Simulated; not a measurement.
# The cost of calculations on In3AlSb2N2

The system is a periodic cell of composition In3AlSb2N2. A run at the r²SCAN level (8 atoms, 12×10×2 k mesh) took 8.3 min, on 1 thread of an Intel Xeon 6975P-C (Granite Rapids). Every run below took under ten minutes.

Cell: 8 atoms, edges of 3.251, 3.305 and 18.067 Å, angles of 90°, 90° and 119.5°, 21.11 Å³ per atom. Single points with forces, stress, bands on a path, DOS, Bader charges, populations and fields on a grid, run with an electronic-structure code. Settings: a 12×10×2 k mesh; no spin polarisation. Each one ran with 1 thread of an Intel Xeon 6975P-C (Granite Rapids).
- PBE (plane waves to 420 eV with PAW): 5.3 min; no gap, pressure 0.0 GPa, largest force 0.002 eV/Å
- r²SCAN (plane waves to 500 eV with PAW): 8.3 min; no gap, pressure −2.3 GPa, largest force 0.262 eV/Å

No ratio is drawn from the two times, since the runs differ in settings.

The r²SCAN run was launched with `dft run input.yaml --threads 1 --pin off --max-ram 2560MiB --backend cpu --events-out ev --progress --plain --runs-dir out`.

Times are wall-clock times, each measured once on a shared host, where other jobs can slow it. The program was a development build of December 2026, and later builds may differ in speed. Results belong to these settings; their convergence is not shown here.
